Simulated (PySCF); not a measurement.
# C10H12F3NO2 at 3 levels of theory: results, times and hardware

C10H12F3NO2 (SMILES CC(C)(C)OC(=O)n1cccc1C(F)(F)F) has 28 atoms, and is taken here as neutral and with spin multiplicity 1. An NMR calculation at the B3LYP/pcSseg-1 level (332 basis functions) took 2.9 min in PySCF, on 1 thread of an Intel Xeon at 2.3 GHz. Every run below took under five minutes.

Neighbour distances include: C–F 1.34 to 1.35 Å, C–O 1.20 to 1.46 Å, C–N 1.37 to 1.41 Å, C–C 1.36 to 1.53 Å. NMR calculations, run with PySCF 2.14.0 (with in-house routines). Settings: pcSseg-1 (332 functions); density fitting. Hardware for each run: 1 thread of an Intel Xeon at 2.3 GHz.

| Method | Mean C shielding (ppm) | Mean H shielding (ppm) | HOMO–LUMO gap (eV) | Wall time |
| --- | --- | --- | --- | --- |
| PBE | 87.7 | 28.60 | 4.08 | 3.9 min |
| B3LYP | 85.6 | 28.77 | 5.63 | 2.9 min |
| PBE0 | 91.6 | 28.64 | 6.06 | 3.1 min |

At the same numerical settings on the same kind of machine, PBE0 took about 0.79 times as long as PBE. A ratio under one can come from fewer iterations or a quieter host.

Times are wall-clock times, each measured once on a host shared with other jobs, which makes it rough. Results belong to these settings; their convergence is not shown here.
